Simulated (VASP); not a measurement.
# What PBE and r²SCAN cost for LaCl2

The system is a slab of composition LaCl2. A run at the r²SCAN level (3 atoms, 9×9×1 k mesh) took 26 min in VASP, with 1 MPI rank on an Intel Xeon (Emerald Rapids).

Cell: 3 atoms, edges of 3.993, 3.993 and 32.000 Å, angles of 90°, 90° and 120°. Single points with forces, stress and populations, run with VASP 6.6.1. Settings: a 9×9×1 k mesh; spin-polarised.
- PBE-D3(BJ) (plane waves to 520 eV with PAW (Cl, La)): 18 min with 1 MPI rank on an AMD EPYC 7R43 (Zen 3); gap 0.72 eV, largest force 0.008 eV/Å, net moment 1.00 μB
- r²SCAN (plane waves to 440 eV with PAW (Cl, La)): 26 min with 1 MPI rank on an Intel Xeon (Emerald Rapids); gap 1.06 eV, largest force 0.057 eV/Å, net moment 1.00 μB

No ratio is drawn from the two times, since the runs differ in hardware and settings. The time of r²SCAN includes a first step with PBE, which took 5.2 min.

Each step of the r²SCAN run was launched with `mpirun -np 1 vasp_std > vasp.out`.

Each time is the wall time of a single run on a host shared with other jobs, which makes it rough. Gaps lie between the cell's highest filled and lowest empty level on the k mesh. Results belong to these settings; their convergence is not shown here.
